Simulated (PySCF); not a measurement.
# C5H7NSSi at 2 levels of theory: results, times and hardware

C5H7NSSi (SMILES [H]N=CC#CC1CS[SiH2]1) has 15 atoms, and is taken here as neutral and with spin multiplicity 1. An NMR calculation at the PBE0/pcSseg-1 level (185 basis functions) took 67 s in PySCF, on 1 thread of an Arm Neoverse N1.

Neighbour distances include: Si–S 2.15 Å, C–S 1.84 Å, Si–C 1.93 Å, C–N 1.26 Å. NMR calculation with field gradients and fields on a grid, run with PySCF 2.14.0 (with in-house routines). Settings: pcSseg-1 (185 functions); density fitting. PBE0 took 67 s on 1 thread of an Arm Neoverse N1. Result: mean C shielding 105.3 ppm, mean H shielding 25.83 ppm, HOMO–LUMO gap 5.82 eV.

Neighbour distances include: Si–S 2.15 Å, C–S 1.84 Å, Si–C 1.93 Å, C–N 1.26 Å. NMR calculation, run with PySCF 2.14.0 (with in-house routines). Settings: pcSseg-1 (185 functions); density fitting. ωB97X-D took 51 s on 1 thread of an Intel Xeon Platinum 8259CL (Cascade Lake). Result: mean C shielding 105.5 ppm, mean H shielding 25.96 ppm, HOMO–LUMO gap 9.38 eV.

Each time is the wall time of a single run on a shared host, where other jobs can slow it. The results hold for the settings shown, and need not be converged.
